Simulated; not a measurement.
# The cost of calculations on C3H11BNP

C3H11BNP (SMILES CCCB(N)P) has 17 atoms, and is taken here as neutral and with spin multiplicity 1. A run at the CCSD(T)/def2-SVP level (143 basis functions) needed 24 s, on 4 threads of an Arm Neoverse V1. Every run below took under a minute.

Neighbour distances include: B–P 1.95 Å, C–C 1.53 to 1.54 Å, B–N 1.40 Å, B–C 1.59 Å. Single points, run with an electronic-structure code. Hardware for each run: 4 threads of an Arm Neoverse V1.

| Method | Basis | Energy (hartree) | Correlation energy (hartree) | HOMO–LUMO gap (eV) | Dipole (D) | Wall time | Notes |
| --- | --- | --- | --- | --- | --- | --- | --- |
| PBE0 | def2-SVPD (212 functions) | −541.33991 | – | 7.03 | 2.23 | 5.7 s | also forces |
| MP2 | def2-TZVPP (351 functions) | −541.02235 | −1.00457 | – | – | 9.0 s | 10 frozen orbitals |
| CCSD(T) | def2-SVP (143 functions) | −540.60750 | −0.92436 | – | – | 24 s | 10 frozen orbitals |

No ratio to PBE0/def2-SVPD is drawn for MP2/def2-TZVPP or CCSD(T)/def2-SVP, since the runs differ in settings.

Another geometry was used too. Neighbour distances include: B–P 1.92 Å, C–C 1.52 to 1.54 Å, B–N 1.38 Å, B–C 1.59 Å. Single point, computed with an electronic-structure code. Settings: def2-SVP (143 functions); no search from other starts. r²SCAN-D4 took 1.9 s on 4 threads of an Arm Neoverse V1. Result: energy −541.54427 hartree.

The CCSD(T)/def2-SVP run was launched with `dft run input.yaml --threads 4 --pin off --max-ram 7830MiB --events-out events.jsonl --progress --plain --runs-dir runs`.

Times are wall-clock times, each measured once on a host shared with other jobs, which makes it rough. The times of the program are those of a development build of December 2026. Unless noted, its times include a search for a lower state from other starts. The results hold for the settings shown, and need not be converged.
